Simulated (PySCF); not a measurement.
# C3H3HoO2 at 2 levels of theory: results, times and hardware

C3H3HoO2 has 9 atoms, and is taken here with a charge of +2 and with spin multiplicity 1. A run at the CAM-B3LYP level (118 basis functions) took 9.9 s in PySCF, on 2 threads of an Arm Neoverse V1, building on an earlier run.

Neighbour distances include: Ho–O 2.03 Å, Ho–C 3.11 Å, C–O 1.30 Å, C–C 1.39 Å. Single points with forces, computed with PySCF 2.14.0. Settings: Ho lcecp-1-SVP with ECP56, O def2-SVP, C def2-SVP, H def2-SVP (118 functions); density fitting; 10 f electrons in the core, outside the multiplicity; started from an earlier run. Each one ran with 2 threads of an Arm Neoverse V1.

| Method | Energy (hartree) | HOMO–LUMO gap (eV) | Wall time |
| --- | --- | --- | --- |
| BP86 | −303.52079 | 2.77 | 8.7 s |
| CAM-B3LYP | −303.31591 | 6.57 | 9.9 s |

No cost ratio is given, because of a start from an earlier run.

The CAM-B3LYP run was launched with `OMP_NUM_THREADS=2 python run.py`.

Times are wall-clock times, each measured once on a shared host, where other jobs can slow it. Results belong to these settings; their convergence is not shown here.
